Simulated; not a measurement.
# Cr3GaO6 at 3 levels of theory: results, times and hardware

The system is a crystal of composition Cr3GaO6. A run at the r²SCAN level (10 atoms, 6×6×4 k mesh) finished in 66 s, on 4 threads of an AMD EPYC 7R43 (Zen 3). Every run below took under five minutes.

Cell: 10 atoms, space group R3, edges of 5.001, 5.001 and 5.348 Å, angles of 62.1°, 62.1° and 60°, 9.75 Å³ per atom. Single points with forces, stress and populations, computed with an electronic-structure code. Settings: a 6×6×4 k mesh; spin-polarised. Each one ran with 4 threads of an AMD EPYC 7R43 (Zen 3).

| Method | Basis | Gap (eV) | Pressure (GPa) | Largest force (eV/Å) | Net moment (μB) | Wall time | Notes |
| --- | --- | --- | --- | --- | --- | --- | --- |
| PBE | PAW, 420 eV | 1.32 | 5.4 | 0.963 | 9.00 | 29 s |  |
| PBEsol+U | PAW, 420 eV | 2.68 | 0.6 | 0.903 | 9.00 | 32 s | U = 3.7 eV on Cr |
| r²SCAN | PAW, 500 eV | 2.42 | −0.5 | 0.902 | 9.00 | 66 s |  |

No ratio to PBE is drawn for r²SCAN, since the runs differ in settings. The forces show that the atoms are well away from equilibrium.

The r²SCAN run was launched with `dft run input.yaml --threads 4 --pin off --max-ram 10240MiB --backend cpu --events-out ev --progress --plain --runs-dir out`.

Each time is the wall time of a single run on a shared host, where other jobs can slow it. The times of the program are those of a development build of December 2026. Gaps are read on the k mesh, which can miss the band edges. Some runs may not have reached the lowest state. The results hold for the settings shown, and need not be converged.
